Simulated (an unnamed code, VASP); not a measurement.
# Timings for HfC63: HSE06

The system is a supercell of composition HfC63 with a charge of +1 per cell. A run at the HSE06 level (64 atoms, 1×1×1 shifted k mesh) finished in 19 s in the unnamed code, on one NVIDIA GB300 GPU and 8 threads of an Arm Neoverse V2.

Cell: 64 atoms, edges of 7.108 Å, angles of 90°, 5.61 Å³ per atom. Single point with forces, populations and analysis of states, run with the unnamed code. Settings: plane waves to 420 eV with PAW; a 1×1×1 shifted k mesh; spin-polarised; symmetry off. HSE06 took 19 s on one NVIDIA GB300 GPU and 8 threads of an Arm Neoverse V2. Result: largest force 0.250 eV/Å.

At one k point in this cell, the results of HSE06 may be off.

The cell is the same as above. Single point with forces, stress and populations, computed with VASP 6.6.1. Settings: plane waves to 520 eV with PAW (C, Hf_pv); a 1×1×1 shifted k mesh; spin-polarised; symmetry off; PBEsol with 1 MPI rank on an Intel Xeon Platinum 8259CL (Cascade Lake). Result: no gap, largest force 0.394 eV/Å, net moment 0.42 μB.

Each time is the wall time of a single run on a host shared with other jobs, which makes it rough. Other jobs may have used the GPU too. The times of the unnamed code are those of a development build of December 2026. With spin, its times can include a search for a lower state. The 1×1×1 mesh is coarse, and a denser one would cost more. The results hold for the settings shown, and need not be converged.
